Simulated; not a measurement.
# C4H5FO2Si: results and run times by method

C4H5FO2Si (SMILES O=C1CC([SiH2]F)=CO1) has 13 atoms, and is taken here as neutral and with spin multiplicity 1. A run at the CCSD(T)/def2-SVP level (141 basis functions) needed 35 s, on 4 threads of an Arm Neoverse V1. Every run below took under a minute.

Neighbour distances include: Si–F 1.63 Å, Si–C 1.85 Å, C–O 1.19 to 1.39 Å, C–C 1.35 to 1.53 Å. Single points, run with an electronic-structure code. Each one ran with 4 threads of an Arm Neoverse V1.
- MP2 (def2-TZVPP, 329 functions; 12 frozen orbitals): 9.0 s; energy −694.17000 hartree, correlation energy −1.45013 hartree
- CCSD(T) (def2-SVP, 141 functions; 12 frozen orbitals): 35 s; energy −693.36584 hartree, correlation energy −1.23706 hartree

No cost ratio is given, since the runs differ in settings.

Another geometry was used too. Neighbour distances include: Si–F 1.61 Å, Si–C 1.87 Å, C–O 1.19 to 1.37 Å, C–C 1.33 to 1.52 Å. Single point, computed with an electronic-structure code. Settings: def2-SVP (141 functions); no search from other starts. r²SCAN-D4 took 1.8 s on 4 threads of an Arm Neoverse V1. Result: energy −694.63764 hartree.

The CCSD(T)/def2-SVP run was launched with `dft run input.yaml --threads 4 --pin off --max-ram 7830MiB --events-out events.jsonl --progress --plain --runs-dir runs`.

Each time is the wall time of a single run on a host shared with other jobs, which makes it rough. The times of the program are those of a development build of December 2026. Unless noted, its times include a search for a lower state from other starts. Results belong to these settings; their convergence is not shown here.
